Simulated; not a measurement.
# C4H2F at 2 levels of theory: results, times and hardware

C4H2F (SMILES FC=C1[C-]=C1) has 7 atoms, and is taken here with a charge of −1 and with spin multiplicity 1. A run at the r²SCAN-D4/def2-SVPD level (119 basis functions) needed 1.6 s, on 2 threads of an Arm Neoverse V1. Every run below took under ten seconds.

Neighbour distances: C–F 1.43 Å, C–C 1.31 to 1.51 Å, C–H 1.08 to 1.09 Å. Single points, computed with an electronic-structure code. Hardware for each run: 2 threads of an Arm Neoverse V1.
- r²SCAN-D4 (def2-SVPD, 119 functions; no search from other starts): 1.6 s; energy −253.02244 hartree
- HF (STO-3G, 27 functions): 0.10 s; energy −248.47365 hartree

No ratio is drawn from the two times, since the runs differ in settings.

The r²SCAN-D4/def2-SVPD run was launched with `dft run input.yaml --threads 2 --pin off --max-ram 4350MiB --events-out events.jsonl --progress --plain --runs-dir runs`.

Each time is the wall time of a single run on a shared host, where other jobs can slow it. The program was a development build of December 2026, and later builds may differ in speed. Unless noted, its times include a search for a lower state from other starts. Results belong to these settings; their convergence is not shown here.
